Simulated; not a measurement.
# AlSi2H4Cl: results and run times by method

AlSi2H4Cl (SMILES [SiH2]=[Si+][AlH2-][Cl]) has 8 atoms, and is taken here as neutral and with spin multiplicity 3, which need not be its ground state. A run at the r²SCAN-D4/def2-SVP level (92 basis functions) took 13 s, on 1 thread of an AMD EPYC (Zen 3). Every run below took under a minute.

Neighbour distances include: Al–Cl 2.06 Å, Si–Si 2.23 Å, Al–Si 2.51 Å, Si–H 1.48 to 1.49 Å. Single points, computed with an electronic-structure code. Settings: unrestricted. Each run used 1 thread of an AMD EPYC (Zen 3).

| Method | Basis | Energy (hartree) | Wall time | Notes |
| --- | --- | --- | --- | --- |
| r²SCAN-D4 | def2-SVP (92 functions) | −1283.43688 | 13 s | no search from other starts |
| HF | STO-3G (40 functions) | −1267.06954 | 2.2 s |  |

No cost ratio is given, since the runs differ in settings.

The r²SCAN-D4/def2-SVP run was launched with `dft run input.yaml --threads 1 --pin off --max-ram 2610MiB --events-out events.jsonl --progress --plain --runs-dir runs`.

Each time is the wall time of a single run on a shared host, where other jobs can slow it. The program was a development build of December 2026, and later builds may differ in speed. Unless noted, its times include a search for a lower state from other starts. The results hold for the settings shown, and need not be converged.
